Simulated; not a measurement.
Sr2LaSbO6: results and run times by method

The system is a crystal of composition Sr2LaSbO6. A run at the r²SCAN level (10 atoms, 6×6×6 k mesh) took 13 s, on 2 threads of an Arm Neoverse V2.

Cell: 10 atoms, space group Fm-3m, edges of 6.058 Å, angles of 60°, 15.72 Å³ per atom. Single points with forces, stress and bands on a path, computed with an electronic-structure code. Settings: a 6×6×6 k mesh; no spin polarisation. Each one ran with 2 threads of an Arm Neoverse V2.

Method  Basis        Gap (eV)  Pressure (GPa)  Largest force (eV/Å)  Wall time
PBE     PAW, 420 eV  3.58      3.4             0.473                 5.9 s
r²SCAN  PAW, 500 eV  4.29      0.0             0.000                 13 s

No ratio is drawn from the two times, since the runs differ in settings.

The r²SCAN run was launched with:
    dft run input.yaml --threads 2 --pin off --max-ram 3686MiB --backend cpu --events-out ev --progress --plain --runs-dir out

Each time is the wall time of a single run on a host shared with other jobs, which makes it rough. The program was a development build of December 2026, and later builds may differ in speed. Gaps are read on the k mesh, which can miss the band edges. The results hold for the settings shown, and need not be converged.
